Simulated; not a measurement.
# Timings for AlSiH3Cl: HF and r²SCAN

AlSiH3Cl has 6 atoms, and is taken here as neutral and with spin multiplicity 2. A run at the r²SCAN-D4/def2-SVP level (69 basis functions) took 7.2 s, on 1 thread of an AMD EPYC 7R43 (Zen 3).

Neighbour distances: Al–Cl 2.08 Å, Al–Si 2.38 Å, Al–H 1.59 Å. No bond of normal length joins AlSiHCl, H and H, which come within 0.81 Å. Single points, computed with an electronic-structure code. Settings: unrestricted. Each run used 1 thread of an AMD EPYC 7R43 (Zen 3).

| Method | Basis | Energy (hartree) | Wall time | Notes |
| --- | --- | --- | --- | --- |
| r²SCAN-D4 | def2-SVP (69 functions) | −993.45392 | 7.2 s | no search from other starts |
| HF | STO-3G (30 functions) | −980.86375 | 1.1 s |  |

No cost ratio is given, since the runs differ in settings. ⟨S²⟩ of the unrestricted determinant reaches 0.98, against 0.75 for a pure spin state.

The r²SCAN-D4/def2-SVP run was launched with `dft run input.yaml --threads 1 --pin off --max-ram 2610MiB --events-out events.jsonl --progress --plain --runs-dir runs`.

Each time is the wall time of a single run on a host shared with other jobs, which makes it rough. The program was a development build of December 2026, and later builds may differ in speed. Unless noted, its times include a search for a lower state from other starts. Results belong to these settings; their convergence is not shown here.
